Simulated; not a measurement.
# Timings for C2H5BrOSi: PBE, CCSD(T) and more

C2H5BrOSi (SMILES O[Si]1(Br)CC1) has 10 atoms, and is taken here as neutral and with spin multiplicity 1. A run at the CCSD(T)/def2-TZVPP level (253 basis functions) finished in 3.1 min, on 4 threads of an Arm Neoverse V2. Every run below took under five minutes.

Neighbour distances include: Si–Br 2.21 Å, Si–O 1.63 Å, Si–C 1.81 to 1.82 Å, C–C 1.59 Å. Single points, run with an electronic-structure code. Hardware for each run: 4 threads of an Arm Neoverse V2.

| Method | Basis | Energy (hartree) | Correlation energy (hartree) | HOMO–LUMO gap (eV) | Dipole (D) | Wall time | Notes |
| --- | --- | --- | --- | --- | --- | --- | --- |
| PBE-D4 | def2-TZVPP (253 functions) | −3017.51621 | – | 4.88 | 1.09 | 2.2 s | also forces |
| r²SCAN-D4 | def2-TZVPP (253 functions) | −3018.11090 | – | 5.51 | 1.13 | 4.6 s | also forces |
| PBE0-D4 | def2-TZVPP (253 functions) | −3017.64490 | – | 7.03 | – | 2.8 s |  |
| ωB97M-V | def2-TZVPP (253 functions) | −3018.00858 | – | 10.93 | 1.12 | 11 s | also forces |
| ωB97X-V | def2-TZVPP (253 functions) | −3017.90294 | – | 11.42 | – | 7.5 s |  |
| B2PLYP | def2-TZVPP (253 functions) | −3017.60583 | – | – | – | 5.5 s | 17 frozen orbitals |
| MP2 | def2-QZVPP (480 functions) | −3016.39781 | −1.33723 | – | – | 20 s | 17 frozen orbitals |
| CCSD(T) | def2-TZVPP (253 functions) | −3016.03302 | −1.03811 | – | – | 3.1 min | 17 frozen orbitals |

On like hardware and at like settings, r²SCAN-D4/def2-TZVPP took about 2.1 times as long as PBE-D4/def2-TZVPP, and ωB97M-V/def2-TZVPP about 5.0 times. No ratio to PBE-D4/def2-TZVPP is drawn for the other higher levels, since the runs differ in settings.

The CCSD(T)/def2-TZVPP run was launched with `dft run in.yaml --threads 4 --pin off --events-out ev --progress --plain --max-ram 10444MiB`.

Each time is the wall time of a single run on a host shared with other jobs, which makes it rough. The program was a development build of December 2026, and later builds may differ in speed. Unless noted, its times include a search for a lower state from other starts. The results hold for the settings shown, and need not be converged.
